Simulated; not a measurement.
# CH2Si at 13 levels of theory: results, times and hardware

CH2Si has 4 atoms, and is taken here with a charge of +1 and with spin multiplicity 2. A run at the CCSDT(Q)/cc-pVTZ level (92 basis functions) took 42 s, on one NVIDIA H100 GPU and 2 threads of an AMD EPYC 7R13 (Zen 3). Every run below took under five minutes.

Neighbour distances: Si–C 1.64 Å, Si–H 1.48 Å, C–H 1.08 Å. Single points, computed with an electronic-structure code.

| Method | Basis | Energy (hartree) | Correlation energy (hartree) | Wall time | Hardware | Notes |
| --- | --- | --- | --- | --- | --- | --- |
| BLYP | cc-pVTZ (92 functions) | −328.33159 | – | 6.5 s | 1 × NVIDIA H100 + 2 threads, AMD EPYC 7R13 (Zen 3) | unrestricted |
| PBE | cc-pVTZ (92 functions) | −328.13473 | – | 9.5 s | 1 × NVIDIA H100 + 2 threads, AMD EPYC 7R13 (Zen 3) | unrestricted |
| r²SCAN | cc-pVTZ (92 functions) | −328.28592 | – | 17 s | 1 × NVIDIA H100 + 2 threads, AMD EPYC 7R13 (Zen 3) | unrestricted |
| HF | cc-pVTZ (92 functions) | −327.56793 | – | 2.9 s | 1 thread, AMD EPYC 7R13 (Zen 3) | unrestricted |
| B3LYP | cc-pVTZ (92 functions) | −328.35995 | – | 6.0 s | 1 × NVIDIA H100 + 2 threads, AMD EPYC 7R13 (Zen 3) | unrestricted |
| PBE0 | cc-pVTZ (92 functions) | −328.16183 | – | 7.0 s | 1 × NVIDIA H100 + 2 threads, AMD EPYC 7R13 (Zen 3) | unrestricted |
| ωB97M-V | cc-pVTZ (92 functions) | −328.29501 | – | 8.0 s | 1 × NVIDIA H100 + 2 threads, AMD EPYC 7R13 (Zen 3) | unrestricted |
| B2PLYP | cc-pVTZ (92 functions) | −328.17684 | – | 20 s | 1 × NVIDIA H100 + 2 threads, AMD EPYC 7R13 (Zen 3) | 6 frozen orbitals; unrestricted |
| RPA@PBE | cc-pVTZ (92 functions) | −327.94351 | −0.42859 | 18 s | 1 × NVIDIA H100 + 2 threads, AMD EPYC 7R13 (Zen 3) | 6 frozen orbitals; unrestricted |
| CCSD(T) | cc-pVTZ (92 functions) | −327.80176 | −0.23382 | 18 s | 1 × NVIDIA H100 + 2 threads, AMD EPYC 7R13 (Zen 3) | 6 frozen orbitals; unrestricted |
| CCSD(T) | def2-QZVPP (187 functions) | −327.82246 | −0.24515 | 82 s | 4 threads, Arm Neoverse V2 | 6 frozen orbitals; unrestricted |
| CCSDT(Q) | cc-pVTZ (92 functions) | −327.80736 | −0.27490 | 42 s | 1 × NVIDIA H100 + 2 threads, AMD EPYC 7R13 (Zen 3) | 6 frozen orbitals; restricted open-shell |
| CCSDTQ | 6-31G (26 functions) | −327.60540 | −0.16405 | 21 s | 1 × NVIDIA H100 + 2 threads, AMD EPYC 7R13 (Zen 3) | 6 frozen orbitals; restricted open-shell |
| full CI | 6-31G (26 functions) | −327.60548 | – | 8.0 s | 1 × NVIDIA H100 + 2 threads, AMD EPYC 7R13 (Zen 3) | 6 frozen orbitals; restricted open-shell |

No ratio to PBE/cc-pVTZ is drawn for the higher levels, because of different hardware or settings or searches for a lower state. ⟨S²⟩ of the unrestricted determinant reaches 1.51, against 0.75 for a pure spin state. The T1 diagnostic reaches 0.082, so coupled cluster is less dependable here than usual. A busy host probably lengthened several of these runs.

The CCSDT(Q)/cc-pVTZ run was launched with `dft run in.yaml --threads 2 --pin off --events-out ev --progress --plain --max-ram 24576MiB --backend cuda --devices 0, --max-vram 18GiB`.

Each time is the wall time of a single run on a host shared with other jobs, which makes it rough. Other jobs may have used the GPU too. The program was a development build of December 2026, and later builds may differ in speed. Unless noted, its times include a search for a lower state from other starts. The results hold for the settings shown, and need not be converged.
